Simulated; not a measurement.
# BSiH4Se at 6 levels of theory: results, times and hardware

BSiH4Se (SMILES B[Se][SiH2+]) has 7 atoms, and is taken here with a charge of +1 and with spin multiplicity 1. A run at the CCSD(T)/def2-TZVPP level (177 basis functions) took 42 s, on 2 threads of an Arm Neoverse V1. Every run below took under a minute.

Neighbour distances: Si–Se 2.17 Å, B–Se 1.99 Å, Si–H 1.47 Å, B–H 1.18 to 1.19 Å. Single points, run with an electronic-structure code. Settings: def2-TZVPP (177 functions). Each one ran with 2 threads of an Arm Neoverse V1.

| Method | Energy (hartree) | Correlation energy (hartree) | HOMO–LUMO gap (eV) | Wall time | Notes |
| --- | --- | --- | --- | --- | --- |
| PBE-D4 | −2717.46680 | – | – | 1.9 s |  |
| r²SCAN-D4 | −2717.96412 | – | – | 3.8 s |  |
| B3LYP-D4 | −2718.09625 | – | – | 2.8 s |  |
| PBE0-D4 | −2717.58001 | – | 5.38 | 2.7 s |  |
| ωB97M-V | −2717.84341 | – | – | 9.5 s |  |
| CCSD(T) | −2716.06982 | −0.52220 | – | 42 s | 15 frozen orbitals |

On like hardware and at like settings, r²SCAN-D4 took about 2.0 times as long as PBE-D4, ωB97M-V about 5.0 times and CCSD(T) about 22 times.

The CCSD(T) run was launched with `dft run in.yaml --threads 2 --pin off --events-out ev --progress --plain --max-ram 4352MiB`.

Times are wall-clock times, each measured once on a shared host, where other jobs can slow it. The program was a development build of December 2026, and later builds may differ in speed. Unless noted, its times include a search for a lower state from other starts. The results hold for the settings shown, and need not be converged.
